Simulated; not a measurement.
# The cost of calculations on InAlSnNH3

InAlSnNH3 has 7 atoms, and is taken here as neutral and with spin multiplicity 1. A run at the CCSD(T)/def2-SVP level (99 basis functions) finished in 13 s, on 1 thread of an Intel Xeon 6975P-C (Granite Rapids). Every run below took under a minute.

Neighbour distances include: Al–Sn 2.51 Å, In–N 2.14 Å, Al–N 1.78 Å, Sn–H 1.95 Å. Single points, run with an electronic-structure code. Settings: core potential. Each run used 1 thread of an Intel Xeon 6975P-C (Granite Rapids).

| Method | Basis | Energy (hartree) | Correlation energy (hartree) | Wall time | Notes |
| --- | --- | --- | --- | --- | --- |
| MP2 | def2-TZVPP (215 functions) | −701.62402 | −0.89140 | 8.7 s | 14 frozen orbitals |
| CCSD(T) | def2-SVP (99 functions) | −701.03642 | −0.46955 | 13 s | 14 frozen orbitals |

No cost ratio is given, since the runs differ in settings.

The CCSD(T)/def2-SVP run was launched with `dft run input.yaml --threads 1 --pin off --max-ram 2610MiB --events-out events.jsonl --progress --plain --runs-dir runs`.

Each time is the wall time of a single run on a shared host, where other jobs can slow it. The program was a development build of December 2026, and later builds may differ in speed. Unless noted, its times include a search for a lower state from other starts. Results belong to these settings; their convergence is not shown here.
